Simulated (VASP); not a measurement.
# K2TiF5 at 2 levels of theory: results, times and hardware

The system is a supercell of composition K2TiF5. A run at the r²SCAN+U level (8 atoms, 4×4×4 shifted k mesh) needed 9.0 min in VASP, with 4 MPI ranks on an AMD EPYC 9R14 (Zen 4).

Cell: 8 atoms, edges of 5.946, 5.646 and 4.619 Å, angles of 89.7°, 90.4° and 121.1°, 16.60 Å³ per atom. Single points with forces, stress, populations and fields on a grid, run with VASP 6.6.1. Settings: spin-polarised.

| Method | Basis | k mesh | Gap (eV) | Pressure (GPa) | Largest force (eV/Å) | Net moment (μB) | Wall time | Hardware | Notes |
| --- | --- | --- | --- | --- | --- | --- | --- | --- | --- |
| PBE+U | PAW (F, K_sv, Ti_sv), 520 eV | 4×4×4 | 3.49 | 2.2 | 3.360 | 1.00 | 14 min | 1 MPI rank, Intel Xeon | U = 6.81 eV on Ti |
| r²SCAN+U | PAW (F, K_sv, Ti_sv), 580 eV | 4×4×4 shifted | 2.80 | −1.9 | 3.492 | 1.00 | 9.0 min | 4 MPI ranks, AMD EPYC 9R14 (Zen 4) | U = 3.18 eV on Ti |

No cost ratio is given, since the runs differ in hardware and settings. The forces show that the atoms are well away from equilibrium. The time of r²SCAN+U includes a first step with PBE, which took 3.2 min.

Each step of the r²SCAN+U run was launched with `mpirun -np 4 vasp_std > vasp.out`.

Each time is the wall time of a single run on a shared host, where other jobs can slow it. Gaps lie between the cell's highest filled and lowest empty level on the k mesh. Results belong to these settings; their convergence is not shown here.
